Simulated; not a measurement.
# How long does LC-ωPBE take for GeSi2NH9?

GeSi2NH9 (SMILES [SiH3][SiH2][NH][GeH3]) has 13 atoms, and is taken here as neutral and with spin multiplicity 3, which need not be its ground state. A run at the LC-ωPBE/aug-cc-pVDZ level (194 basis functions) needed 12 s, on 4 threads of an AMD EPYC 9R45 (Zen 5). Every run below took under a minute.

Neighbour distances include: Ge–N 1.84 Å, Si–Si 2.34 Å, Si–N 1.72 Å, Ge–H 1.53 to 1.54 Å. Single point, run with an electronic-structure code. Settings: def2-QZVPPD (607 functions); unrestricted. PBE took 41 s on 4 threads of an Arm Neoverse V1. Result: energy −2715.41380 hartree.

Another geometry was used too. Neighbour distances include: Ge–N 1.82 Å, Si–Si 2.34 Å, Si–N 1.71 Å, Ge–H 1.52 to 1.65 Å. The geometry need not be a minimum. Single point with forces, run with an electronic-structure code. Settings: aug-cc-pVDZ (194 functions); unrestricted. LC-ωPBE took 12 s on 4 threads of an AMD EPYC 9R45 (Zen 5). Result: energy −2715.42660 hartree, dipole 1.69 D.

The LC-ωPBE/aug-cc-pVDZ run was launched with `dft run in.yaml --threads 4 --pin off --events-out ev --progress --plain --max-ram 10444MiB`.

Times are wall-clock times, each measured once on a host shared with other jobs, which makes it rough. The program was a development build of December 2026, and later builds may differ in speed. Unless noted, its times include a search for a lower state from other starts. The results hold for the settings shown, and need not be converged.
